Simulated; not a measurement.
# The cost of calculations on C3H8AlF

C3H8AlF (SMILES C[CH2][Al]([CH3])[F]) has 13 atoms, and is taken here as neutral and with spin multiplicity 3, which need not be its ground state. A run at the PBE0/def2-SVPD level (171 basis functions) took 15 s, on 2 threads of an Arm Neoverse V1.

Neighbour distances: Al–F 1.68 Å, Al–C 1.95 to 1.96 Å, C–C 1.54 Å, C–H 1.10 to 1.11 Å. Single point, run with an electronic-structure code. Settings: def2-SVPD (171 functions); unrestricted. PBE0 took 15 s on 2 threads of an Arm Neoverse V1. Result: energy −460.71418 hartree.

Another geometry was used too. Neighbour distances: Al–F 1.66 Å, Al–C 1.99 to 2.00 Å, C–C 1.53 Å, C–H 1.09 to 1.10 Å. Single point, run with an electronic-structure code. Settings: def2-SVP (114 functions); unrestricted; no search from other starts. r²SCAN-D4 took 2.0 s on 2 threads of an Intel Xeon 6975P-C (Granite Rapids). Result: energy −460.91317 hartree.

The PBE0/def2-SVPD run was launched with `dft run input.yaml --threads 2 --pin off --max-ram 4350MiB --events-out events.jsonl --progress --plain --runs-dir runs`.

Each time is the wall time of a single run on a shared host, where other jobs can slow it. The program was a development build of December 2026, and later builds may differ in speed. Unless noted, its times include a search for a lower state from other starts. Results belong to these settings; their convergence is not shown here.
